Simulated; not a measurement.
# What PBE and r²SCAN cost for LiBr

The system is a crystal of composition LiBr. A run at the r²SCAN level (4 atoms, 8×8×8 k mesh) needed 34 s, on 1 thread of an Arm Neoverse V1, building on an earlier run. Every run below took under five minutes.

Cell: 4 atoms, space group Fdd2, edges of 7.530, 6.816 and 4.205 Å, angles of 82.5°, 63.8° and 33.6°, 23.58 Å³ per atom. Single points, run with an electronic-structure code. Settings: an 8×8×8 k mesh; no spin polarisation. Each run used 1 thread of an Arm Neoverse V1.
- PBE (plane waves to 420 eV with PAW; also forces, stress, bands on a path, DOS, Bader charges, populations and fields on a grid): 97 s; gap 4.62 eV, pressure 0.0 GPa
- r²SCAN (plane waves to 500 eV with PAW; started from an earlier run; also analysis of states): 34 s; gap 5.35 eV

No cost ratio is given, since the runs differ in settings.

The r²SCAN run was launched with `dft run input.yaml --threads 1 --pin off --max-ram 2560MiB --backend cpu --events-out ev --progress --plain --runs-dir out`.

Each time is the wall time of a single run on a host shared with other jobs, which makes it rough. The times of the program are those of a development build of December 2026. Gaps are read on the k mesh, which can miss the band edges. The results hold for the settings shown, and need not be converged.
